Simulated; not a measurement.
What PBE and RPA@PBE cost for Ru3

Ru3 has 3 atoms, and is taken here as neutral and with spin multiplicity 5, which need not be its ground state. A run at the RPA@PBE/def2-TZVP level (120 basis functions) finished in 7.5 s, on 4 threads of an Arm Neoverse V2, building on an earlier run.

Neighbour distances: Ru–Ru 2.25 to 2.42 Å. Single points, computed with an electronic-structure code. Settings: def2-TZVP (120 functions); unrestricted; no search from other starts; core potential; started from an earlier run. Each one ran with 4 threads of an Arm Neoverse V2.

Method     Energy (hartree)  Correlation energy (hartree)  Wall time  Notes
PBE-D4     −284.71940        –                             9.0 s
revPBE-D4  −284.82857        –                             9.0 s
r²SCAN-D4  −284.72750        –                             14 s
HF         −282.21138        –                             3.3 s
BHLYP-D4   −284.17693        –                             11 s
LC-ωPBE    −284.53292        –                             9.0 s
ωB97M-V    −284.25828        –                             85 s
RPA@PBE    −284.02439        −2.10177                      7.5 s      no frozen orbitals

No ratio to PBE-D4 is drawn for the higher levels, because of a start from an earlier run. ⟨S²⟩ of the unrestricted determinant reaches 8.19, against 6.00 for a pure spin state.

The RPA@PBE run was launched with:
    dft run in.yaml --threads 4 --pin off --events-out ev --progress --plain --max-ram 3916MiB

Each time is the wall time of a single run on a shared host, where other jobs can slow it. The times of the program are those of a development build of December 2026. The results hold for the settings shown, and need not be converged.
